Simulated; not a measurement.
# What PBE and PBE0 cost for Rb2H

Rb2H has 3 atoms, and is taken here with a charge of +1 and with spin multiplicity 3, which need not be its ground state. A run at the PBE0-D4/def2-TZVP level (72 basis functions) finished in 2.1 s, on 4 threads of an Intel Xeon at 2.5 GHz. Every run below took under ten seconds.

Neighbour distances: Rb–Rb 4.26 Å, Rb–H 2.61 Å. Single points, computed with an electronic-structure code. Settings: def2-TZVP (72 functions); unrestricted; no search from other starts; core potential. Hardware for each run: 4 threads of an Intel Xeon at 2.5 GHz.

| Method | Energy (hartree) | Wall time | Notes |
| --- | --- | --- | --- |
| PBE-D4 | −48.50878 | 1.8 s | started from an earlier run |
| r²SCAN-D4 | −48.54187 | 3.3 s | started from an earlier run |
| PBE0-D4 | −48.51080 | 2.1 s |  |

No ratio to PBE-D4 is drawn for r²SCAN-D4 or PBE0-D4, because of different settings or a start from an earlier run.

The PBE0-D4 run was launched with `dft run in.yaml --threads 4 --pin off --events-out ev --progress --plain --max-ram 3916MiB`.

Each time is the wall time of a single run on a shared host, where other jobs can slow it. The program was a development build of December 2026, and later builds may differ in speed. The results hold for the settings shown, and need not be converged.
